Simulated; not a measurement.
# The cost of calculations on GeNO2F

GeNO2F (SMILES [O-][N+]1=[Ge]([F])[O]1) has 5 atoms, and is taken here as neutral and with spin multiplicity 3, which need not be its ground state. A run at the r²SCAN-D4/def2-SVP level (88 basis functions) finished in 1.3 s, on 2 threads of an Intel Xeon 6975P-C (Granite Rapids). Every run below took under ten seconds.

Neighbour distances: Ge–F 1.80 Å, Ge–O 2.03 Å, Ge–N 2.33 Å, N–O 1.22 to 1.29 Å. Single points, computed with an electronic-structure code. Settings: unrestricted. Hardware for each run: 2 threads of an Intel Xeon 6975P-C (Granite Rapids).

| Method | Basis | Energy (hartree) | Wall time | Notes |
| --- | --- | --- | --- | --- |
| r²SCAN-D4 | def2-SVP (88 functions) | −2381.29144 | 1.3 s | no search from other starts |
| HF | STO-3G (38 functions) | −2351.07041 | 0.76 s |  |

No ratio is drawn from the two times, since the runs differ in settings.

The r²SCAN-D4/def2-SVP run was launched with `dft run input.yaml --threads 2 --pin off --max-ram 4350MiB --events-out events.jsonl --progress --plain --runs-dir runs`.

Each time is the wall time of a single run on a host shared with other jobs, which makes it rough. The times of the program are those of a development build of December 2026. Unless noted, its times include a search for a lower state from other starts. The results hold for the settings shown, and need not be converged.
